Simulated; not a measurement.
# The cost of calculations on CH4Cl4HfO

CH4Cl4HfO has 11 atoms, and is taken here as neutral and with spin multiplicity 1. A run at the CCSD(T)/def2-TZVPP level took 21 s, on one NVIDIA H100 GPU and 4 threads of an AMD EPYC 7R13 (Zen 3).

Neighbour distances include: Hf–Cl 2.34 to 2.38 Å, Hf–O 2.30 Å, C–O 1.42 Å, O–H 0.97 Å. Single points, run with an electronic-structure code. Settings: def2-TZVPP; core potential.

| Method | Energy (hartree) | Dipole (D) | Wall time | Hardware | Notes |
| --- | --- | --- | --- | --- | --- |
| LDA | −1998.03574 | 5.41 | 3.5 s | 8 threads, Intel Xeon Platinum 8259CL (Cascade Lake) | also forces |
| PBE-D4 | −2004.15189 | 5.39 | 4.0 s | 8 threads, Intel Xeon Platinum 8259CL (Cascade Lake) | also forces |
| B97M-V | −2004.53090 | 5.53 | 14 s | 8 threads, Intel Xeon Platinum 8259CL (Cascade Lake) | also forces |
| r²SCAN-D4 | −2004.86302 | 5.59 | 6.8 s | 8 threads, Intel Xeon Platinum 8259CL (Cascade Lake) | also forces |
| B3LYP-D4 | −2005.10977 | 5.59 | 10 s | 8 threads, Intel Xeon Platinum 8259CL (Cascade Lake) | also forces |
| PBE0-D4 | −2004.27466 | 5.61 | 12 s | 8 threads, Intel Xeon Platinum 8259CL (Cascade Lake) | also forces |
| ωB97M-V | −2004.80172 | 5.68 | 18 s | 8 threads, Intel Xeon Platinum 8259CL (Cascade Lake) | also forces |
| PBE-QIDH | −2003.84434 | – | 10 s | 8 threads, Intel Xeon Platinum 8259CL (Cascade Lake) |  |
| MP2 | −2002.50530 | – | 7.2 s | 8 threads, Intel Xeon Platinum 8259CL (Cascade Lake) |  |
| CCSD(T) | −2002.63903 | – | 21 s | 1 × NVIDIA H100 + 4 threads, AMD EPYC 7R13 (Zen 3) |  |

On like hardware and at like settings, r²SCAN-D4 took about 1.7 times as long as PBE-D4, and ωB97M-V about 4.5 times. No ratio to PBE-D4 is drawn for PBE-QIDH, MP2 or CCSD(T), since the runs differ in hardware or settings.

The MP2 run was launched with `dft run input.yaml --threads 8 --pin off --max-ram 18432MiB --backend cpu --events-out ev --progress --plain --runs-dir out`.

Times are wall-clock times, each measured once on a host shared with other jobs, which makes it rough. Other jobs may have used the GPU too. The program was a development build of December 2026, and later builds may differ in speed. Unless noted, its times include a search for a lower state from other starts. The results hold for the settings shown, and need not be converged.
